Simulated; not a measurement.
# AuSi2PNH6F3 at 8 levels of theory: results, times and hardware

AuSi2PNH6F3 has 14 atoms, and is taken here with a charge of +1 and with spin multiplicity 2. A run at the CCSD(T)/def2-TZVPP level (390 basis functions) finished in 3.0 min, on one NVIDIA H100 GPU and 4 threads of an AMD EPYC 7R13 (Zen 3). Every run below took under five minutes.

Neighbour distances include: Au–P 2.17 Å, Au–N 1.99 Å, P–F 1.54 Å, Si–N 1.72 Å. Single points, computed with an electronic-structure code. Settings: unrestricted; core potential. Each run used one NVIDIA H100 GPU and 4 threads of an AMD EPYC 7R13 (Zen 3).

| Method | Basis | Energy (hartree) | Correlation energy (hartree) | Wall time | Notes |
| --- | --- | --- | --- | --- | --- |
| PBE-D4 | def2-TZVPP (390 functions) | −1413.28599 | – | 4.7 s |  |
| r²SCAN-D4 | def2-TZVPP (390 functions) | −1413.88418 | – | 4.4 s |  |
| B3LYP-D4 | def2-TZVPP (390 functions) | −1414.16998 | – | 3.7 s |  |
| PBE0-D4 | def2-TZVPP (390 functions) | −1413.31994 | – | 2.9 s |  |
| ωB97M-V | def2-TZVPP (390 functions) | −1413.78958 | – | 5.5 s |  |
| B2PLYP | def2-TZVPP (390 functions) | −1413.33451 | – | 3.9 s | 19 frozen orbitals |
| MP2 | def2-QZVPP (706 functions) | −1411.95772 | −2.14595 | 9.6 s | 19 frozen orbitals |
| CCSD(T) | def2-TZVPP (390 functions) | −1411.78925 | −2.02604 | 3.0 min | 19 frozen orbitals |

No ratio to PBE-D4/def2-TZVPP is drawn for the higher levels, because of different settings or searches for a lower state.

The CCSD(T)/def2-TZVPP run was launched with `dft run in.yaml --threads 4 --pin off --events-out ev --progress --plain --max-ram 41984MiB --backend cuda --devices 0, --max-vram 37GiB`.

Times are wall-clock times, each measured once on a host shared with other jobs, which makes it rough. Other jobs may have used the GPU too. The program was a development build of December 2026, and later builds may differ in speed. Unless noted, its times include a search for a lower state from other starts. The results hold for the settings shown, and need not be converged.
